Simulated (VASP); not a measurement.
# Timings for TaTc: PBE, r²SCAN and more

The system is a crystal of composition TaTc. A relaxation of cell and atoms at the r²SCAN level (2 atoms, 8×8×8 k mesh) finished in 3.8 min in VASP, with 1 MPI rank on an Intel Xeon Platinum 8488C (Sapphire Rapids).

Starting cell: 2 atoms, space group Pm-3m, edges of 3.171 Å, angles of 90°, 15.94 Å³ per atom. Relaxations of cell and atoms, computed with VASP 6.6.1. Settings: plane waves to 600 eV with PAW (Ta_pv, Tc_pv); no spin polarisation.
- PBE (8×8×8 mesh): 33 s with 1 MPI rank on an Intel Xeon Platinum 8488C (Sapphire Rapids); relaxed volume 16.17 Å³/atom, no gap
- PBEsol-D4 (10×10×10 mesh): 40 s with 1 MPI rank on an Intel Xeon Platinum 8481C (Sapphire Rapids); relaxed volume 15.53 Å³/atom, no gap
- r²SCAN (8×8×8 mesh): 3.8 min with 1 MPI rank on an Intel Xeon Platinum 8488C (Sapphire Rapids); relaxed volume 16.00 Å³/atom, no gap

No ratio to PBE is drawn for r²SCAN, since the runs differ in settings. The cell relaxes to 16.00 Å³ per atom with r²SCAN, against 16.17 with PBE.

The r²SCAN run was launched with `mpirun -np 1 vasp_std > vasp.out`.

Times are wall-clock times, each measured once on a host shared with other jobs, which makes it rough. Results belong to these settings; their convergence is not shown here.
